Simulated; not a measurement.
# How long does CCSD(T) take for CH4NOP?

CH4NOP (SMILES CO.N#P) has 8 atoms, and is taken here as neutral and with spin multiplicity 1. A run at the CCSD(T)/pcseg-1 level (80 basis functions) finished in 10 s, on 1 thread of an Intel Xeon at 2.5 GHz (Skylake/Cascade Lake). Every run below took under a minute.

Neighbour distances: P–N 1.46 Å, C–O 1.40 Å, O–H 0.96 Å, C–H 1.09 to 1.10 Å. No bond of normal length joins CH4O and PN, which come within 2.82 Å. Single points, run with an electronic-structure code. Settings: pcseg-1 (80 functions). Each run used 1 thread of an Intel Xeon at 2.5 GHz (Skylake/Cascade Lake).

| Method | Energy (hartree) | Correlation energy (hartree) | Wall time | Notes |
| --- | --- | --- | --- | --- |
| PBE-D3(BJ) | −511.38476 | – | 2.6 s |  |
| SVWN5 | −509.11286 | – | 1.4 s |  |
| B97M-V | −511.58664 | – | 11 s |  |
| HF | −510.11124 | – | 1.9 s |  |
| B3LYP | −511.75741 | – | 4.2 s |  |
| PBE0-D4 | −511.40387 | – | 3.6 s |  |
| ωB97M-V | −511.64059 | – | 14 s |  |
| B2PLYP | −511.43759 | – | 6.0 s | 8 frozen orbitals |
| MP2 | −510.73497 | −0.62373 | 2.3 s | 8 frozen orbitals |
| RPA@PBE | −511.04176 | −0.96151 | 8.1 s | 8 frozen orbitals |
| CCSD(T) | −510.78183 | −0.67059 | 10 s | 8 frozen orbitals |

At the same numerical settings on the same kind of machine, ωB97M-V took about 5.1 times as long as PBE-D3(BJ), B2PLYP about 2.3 times and MP2 about 0.87 times. A ratio under one can come from fewer iterations or a quieter host. No ratio to PBE-D3(BJ) is drawn for RPA@PBE or CCSD(T), because of different settings or searches for a lower state. MP2 gives 93 % of the correlation energy of CCSD(T).

The CCSD(T) run was launched with `dft run in.yaml --threads 1 --pin off --max-ram 2610MiB --events-out events.jsonl --progress --plain --runs-dir runs`.

Each time is the wall time of a single run on a host shared with other jobs, which makes it rough. The program was a development build of December 2026, and later builds may differ in speed. Unless noted, its times include a search for a lower state from other starts. Results belong to these settings; their convergence is not shown here.
